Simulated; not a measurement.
# How long does r²SCAN take for SnSi2HCl?

SnSi2HCl (SMILES Cl[SiH]=[Si]=[Sn]) has 5 atoms, and is taken here as neutral and with spin multiplicity 1. A run at the r²SCAN-D4/def2-SVP level (85 basis functions) needed 1.1 s, on 1 thread of an AMD EPYC 9R45 (Zen 5). Every run below took under ten seconds.

Neighbour distances: Sn–Si 2.34 Å, Si–Cl 2.07 Å, Si–Si 2.20 Å, Si–H 1.47 Å. Single points, run with an electronic-structure code. Each run used 1 thread of an AMD EPYC 9R45 (Zen 5).
- r²SCAN-D4 (def2-SVP, 85 functions; no search from other starts; core potential): 1.1 s; energy −1253.73276 hartree, HOMO–LUMO gap 1.04 eV
- HF (STO-3G, 55 functions): 0.60 s; energy −6989.50690 hartree

No ratio is drawn from the two times, since the runs differ in settings.

The r²SCAN-D4/def2-SVP run was launched with `dft run input.yaml --threads 1 --pin off --max-ram 2610MiB --events-out events.jsonl --progress --plain --runs-dir runs`.

Each time is the wall time of a single run on a host shared with other jobs, which makes it rough. The program was a development build of December 2026, and later builds may differ in speed. Unless noted, its times include a search for a lower state from other starts. The results hold for the settings shown, and need not be converged.
